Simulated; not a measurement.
# How long does r²SCAN take for Si3H6O?

Si3H6O (SMILES [SiH2]=[SiH]O[SiH3]) has 10 atoms, and is taken here as neutral and with spin multiplicity 1. A run at the r²SCAN-D4/def2-SVP level (98 basis functions) took 3.9 s, on 2 threads of an AMD EPYC (Zen 3). Every run below took under ten seconds.

Neighbour distances: Si–Si 2.23 Å, Si–O 1.61 to 1.63 Å, Si–H 1.46 to 1.50 Å. Single points, computed with an electronic-structure code. Each one ran with 2 threads of an AMD EPYC (Zen 3).

| Method | Basis | Energy (hartree) | Wall time | Notes |
| --- | --- | --- | --- | --- |
| r²SCAN-D4 | def2-SVP (98 functions) | −946.83412 | 3.9 s | no search from other starts |
| HF | STO-3G (38 functions) | −934.05601 | 0.73 s |  |

No ratio is drawn from the two times, since the runs differ in settings.

The r²SCAN-D4/def2-SVP run was launched with `dft run input.yaml --threads 2 --pin off --max-ram 4350MiB --events-out events.jsonl --progress --plain --runs-dir runs`.

Times are wall-clock times, each measured once on a shared host, where other jobs can slow it. The program was a development build of December 2026, and later builds may differ in speed. Unless noted, its times include a search for a lower state from other starts. The results hold for the settings shown, and need not be converged.
